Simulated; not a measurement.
# The cost of calculations on CdBr2

The system is a crystal of composition CdBr2. A run at the r²SCAN level (3 atoms, 8×8×2 k mesh) took 18 s, on 1 thread of an Arm Neoverse V1.

Starting cell: 3 atoms, space group C2/m, edges of 4.023, 4.023 and 11.886 Å, angles of 95.3°, 95.3° and 60°, 55.20 Å³ per atom. Relaxation of cell and atoms, computed with an electronic-structure code. Settings: plane waves to 420 eV with PAW; an 8×8×2 k mesh; no spin polarisation. PBE took 31 s on 1 thread of an Arm Neoverse V1. Result: relaxed volume 56.31 Å³/atom, gap 3.23 eV.

Another cell: 3 atoms, space group C2/m, edges of 4.063, 4.063 and 11.886 Å, angles of 95.4°, 95.4° and 60°, 56.31 Å³ per atom. Single point with forces and stress, run with an electronic-structure code. Settings: plane waves to 500 eV with PAW; an 8×8×2 k mesh; no spin polarisation. r²SCAN took 18 s on 1 thread of an Arm Neoverse V1. Result: gap 3.86 eV, pressure −0.6 GPa, largest force 0.156 eV/Å.

The r²SCAN run was launched with `dft run input.yaml --threads 1 --pin off --max-ram 2560MiB --backend cpu --events-out ev --progress --plain --runs-dir out`.

Each time is the wall time of a single run on a host shared with other jobs, which makes it rough. The program was a development build of December 2026, and later builds may differ in speed. Gaps are read on the k mesh, which can miss the band edges. The results hold for the settings shown, and need not be converged.
